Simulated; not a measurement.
# The cost of calculations on C4H4GeN2O

C4H4GeN2O (SMILES N#Cc1nco[c]1[GeH3]) has 12 atoms, and is taken here as neutral and with spin multiplicity 1. A run at the CCSD(T)/def2-SVP level (150 basis functions) needed 2.1 min, on 2 threads of an Intel Xeon at 2.5 GHz (Skylake/Cascade Lake). Every run below took under five minutes.

Neighbour distances include: Ge–C 1.96 Å, C–O 1.37 Å, C–N 1.17 to 1.39 Å, C–C 1.39 to 1.43 Å. Single points, run with an electronic-structure code. Hardware for each run: 2 threads of an Intel Xeon at 2.5 GHz (Skylake/Cascade Lake).
- PBE0 (def2-SVPD, 213 functions; also forces): 23 s; energy −2415.37175 hartree, HOMO–LUMO gap 6.13 eV, dipole 4.85 D
- MP2 (def2-TZVPP, 321 functions; 16 frozen orbitals): 48 s; energy −2414.49698 hartree, correlation energy −1.48973 hartree
- CCSD(T) (def2-SVP, 150 functions; 16 frozen orbitals): 2.1 min; energy −2413.66759 hartree, correlation energy −1.31389 hartree

No ratio to PBE0/def2-SVPD is drawn for MP2/def2-TZVPP or CCSD(T)/def2-SVP, since the runs differ in settings.

Another geometry was used too. Neighbour distances include: Ge–C 1.93 Å, C–O 1.34 to 1.35 Å, C–N 1.15 to 1.37 Å, C–C 1.38 to 1.41 Å. Single point, run with an electronic-structure code. Settings: def2-SVP (150 functions); no search from other starts. r²SCAN-D4 took 6.3 s on 2 threads of an Intel Xeon at 2.5 GHz (Skylake/Cascade Lake). Result: energy −2415.80832 hartree, HOMO–LUMO gap 4.71 eV.

The CCSD(T)/def2-SVP run was launched with `dft run input.yaml --threads 2 --pin off --max-ram 5220MiB --events-out events.jsonl --progress --plain --runs-dir runs`.

Times are wall-clock times, each measured once on a host shared with other jobs, which makes it rough. The program was a development build of December 2026, and later builds may differ in speed. Unless noted, its times include a search for a lower state from other starts. The results hold for the settings shown, and need not be converged.
